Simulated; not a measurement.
# AlNSO: results and run times by method

AlNSO (SMILES [N]1=[S]2[O][Al]12) has 4 atoms, and is taken here as neutral and with spin multiplicity 1. A run at the r²SCAN-D4/def2-SVP level (64 basis functions) took 2.0 s, on 1 thread of an Arm Neoverse V2.

Neighbour distances include: Al–S 2.42 Å, S–O 1.60 Å, N–S 1.54 Å, Al–O 1.88 Å. Single points, computed with an electronic-structure code. Hardware for each run: 1 thread of an Arm Neoverse V2.
- r²SCAN-D4 (def2-SVP, 64 functions; no search from other starts): 2.0 s; energy −770.11261 hartree
- HF (STO-3G, 28 functions): 0.18 s; energy −759.62075 hartree

No ratio is drawn from the two times, since the runs differ in settings.

The r²SCAN-D4/def2-SVP run was launched with `dft run input.yaml --threads 1 --pin off --max-ram 2610MiB --events-out events.jsonl --progress --plain --runs-dir runs`.

Times are wall-clock times, each measured once on a shared host, where other jobs can slow it. The times of the program are those of a development build of December 2026. Unless noted, its times include a search for a lower state from other starts. Results belong to these settings; their convergence is not shown here.
